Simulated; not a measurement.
# What PBE and HSE06 cost for BaSnF6

The system is a crystal of composition BaSnF6. A run at the HSE06 level (8 atoms, 4×4×4 k mesh) finished in 75 s, on 4 threads of an Arm Neoverse V2. Every run below took under five minutes.

Cell: 8 atoms, space group R-3, edges of 4.934 Å, angles of 97.3°, 14.62 Å³ per atom. Single points with forces and stress, computed with an electronic-structure code. Settings: no spin polarisation.

| Method | Basis | k mesh | Gap (eV) | Pressure (GPa) | Largest force (eV/Å) | Wall time | Hardware | Notes |
| --- | --- | --- | --- | --- | --- | --- | --- | --- |
| PBE | PAW, 420 eV | 6×6×6 | 5.54 | 4.6 | 0.400 | 4.6 s | 4 threads, Arm Neoverse V2 | also bands on a path |
| r²SCAN | PAW, 500 eV | 4×4×4 | 6.38 | 0.0 | 0.001 | 4.8 s | 2 threads, Arm Neoverse V2 |  |
| HSE06 | PAW, 420 eV | 4×4×4 | 7.84 | 0.6 | 0.159 | 75 s | 4 threads, Arm Neoverse V2 | also bands on a path |
| PBE0 | PAW, 420 eV | 4×4×4 | 8.61 | 0.5 | 0.155 | 79 s | 4 threads, Arm Neoverse V2 | also bands on a path |

No ratio to PBE is drawn for r²SCAN, HSE06 or PBE0, since the runs differ in hardware or settings.

Starting cell: 8 atoms, space group R-3, edges of 5.060 Å, angles of 97.5°, 15.74 Å³ per atom. Relaxation of cell and atoms, computed with an electronic-structure code. Further output: fields on a grid. Settings: plane waves to 500 eV with PAW; a 6×6×6 k mesh; no spin polarisation. r²SCAN took 76 s on 4 threads of an Arm Neoverse V2. Result: relaxed volume 14.62 Å³/atom, gap 6.38 eV.

The HSE06 run was launched with `dft run input.yaml --threads 4 --pin off --max-ram 5529MiB --backend cpu --events-out ev --progress --plain --runs-dir out`.

Each time is the wall time of a single run on a shared host, where other jobs can slow it. The times of the program are those of a development build of December 2026. Gaps are read on the k mesh, which can miss the band edges. Results belong to these settings; their convergence is not shown here.
